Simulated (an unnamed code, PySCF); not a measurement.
# C6H4ClNO at 5 levels of theory: results, times and hardware

C6H4ClNO (SMILES N#CC1=COC=C(Cl)C1) has 13 atoms, and is taken here as neutral and with spin multiplicity 1. A run at the CCSD(T)/def2-SVP level (150 basis functions) finished in 41 s in the unnamed code, on 4 threads of an Arm Neoverse V1.

Neighbour distances include: C–Cl 1.72 Å, C–O 1.35 to 1.37 Å, C–N 1.15 Å, C–C 1.33 to 1.51 Å. NMR calculations, run with PySCF 2.14.0 (with in-house routines). Settings: density fitting. Each one ran with 1 thread of an Arm Neoverse V1.

| Method | Basis | Mean C shielding (ppm) | Mean H shielding (ppm) | HOMO–LUMO gap (eV) | Notes |
| --- | --- | --- | --- | --- | --- |
| OPBE | def2-SVP (150 functions) | 92.2 | 27.05 | 3.47 |  |
| PBE0 | pcseg-1 (150 functions) | 83.4 | 26.87 | 5.46 | also field gradients |

Another geometry was used too. Neighbour distances include: C–Cl 1.74 Å, C–O 1.35 to 1.37 Å, C–N 1.16 Å, C–C 1.34 to 1.52 Å. Single points, computed with the unnamed code. Each run used 4 threads of an Arm Neoverse V1.

| Method | Basis | Energy (hartree) | Correlation energy (hartree) | Wall time | Notes |
| --- | --- | --- | --- | --- | --- |
| MP2 | def2-TZVPP (346 functions) | −819.97648 | −1.53490 | 14 s | 13 frozen orbitals |
| CCSD(T) | def2-SVP (150 functions) | −819.20932 | −1.33639 | 41 s | 13 frozen orbitals |

No ratio is drawn from the two times, since the runs differ in settings.

Neighbour distances include: C–Cl 1.72 Å, C–O 1.35 to 1.37 Å, C–N 1.15 Å, C–C 1.33 to 1.51 Å. Single point, run with the unnamed code. Settings: def2-SVP (150 functions); no search from other starts. r²SCAN-D4 took 2.2 s on 4 threads of an Arm Neoverse V1. Result: energy −820.51964 hartree.

The CCSD(T)/def2-SVP run was launched with `dft run input.yaml --threads 4 --pin off --max-ram 7830MiB --events-out events.jsonl --progress --plain --runs-dir runs`.

Times are wall-clock times, each measured once on a host shared with other jobs, which makes it rough. The times of the unnamed code are those of a development build of December 2026. Unless noted, its times include a search for a lower state from other starts. The results hold for the settings shown, and need not be converged.
